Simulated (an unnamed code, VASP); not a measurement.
# How long does r²SCANh take for Si30C?

The system is a supercell of composition Si30C with a charge of −1 per cell. A run at the r²SCANh level (31 atoms, 1×1×1 k mesh) needed 32 min in VASP, with 1 MPI rank on an Intel Xeon (Emerald Rapids).

Cell: 31 atoms, edges of 9.474 Å, angles of 109.5°, 21.12 Å³ per atom. Single points with forces, stress and populations, run with VASP 6.6.1. Settings: a 1×1×1 k mesh; spin-polarised; total moment held.
- PBE (plane waves to 520 eV with PAW (C, Si); also fields on a grid): 7.1 min with 1 MPI rank on an AMD EPYC (Zen 3); largest force 0.021 eV/Å, net moment 1.00 μB
- r²SCANh (plane waves to 580 eV with PAW (C, Si); PRECFOCK = Fast): 32 min with 1 MPI rank on an Intel Xeon (Emerald Rapids); largest force 0.264 eV/Å, net moment 1.00 μB

No cost ratio is given, since the runs differ in hardware and settings. The time of r²SCANh includes a first step with PBE, which took 6.3 min.

Cell: 31 atoms, edges of 9.474 Å, angles of 109.5°, 21.12 Å³ per atom. Its atoms' positions may differ from those above. Single points with forces, run with the unnamed code. Settings: a 1×1×1 shifted k mesh; spin-polarised; total moment held. Each one ran with 8 threads of an Intel Xeon Platinum 8488C (Sapphire Rapids).
- PBE (plane waves to 550 eV with PAW (an earlier set)): gap 0.21 eV, largest force 0.017 eV/Å, net moment 1.00 μB
- r²SCAN (plane waves to 500 eV with PAW (an earlier set)): gap 0.50 eV, largest force 0.181 eV/Å, net moment 1.00 μB

Each step of the r²SCANh run was launched with `mpirun -np 1 vasp_gam > vasp.out`.

Times are wall-clock times, each measured once on a host shared with other jobs, which makes it rough. Gaps lie between the cell's highest filled and lowest empty level on the k mesh. The 1×1×1 mesh is coarse, and a denser one would cost more. Results belong to these settings; their convergence is not shown here.
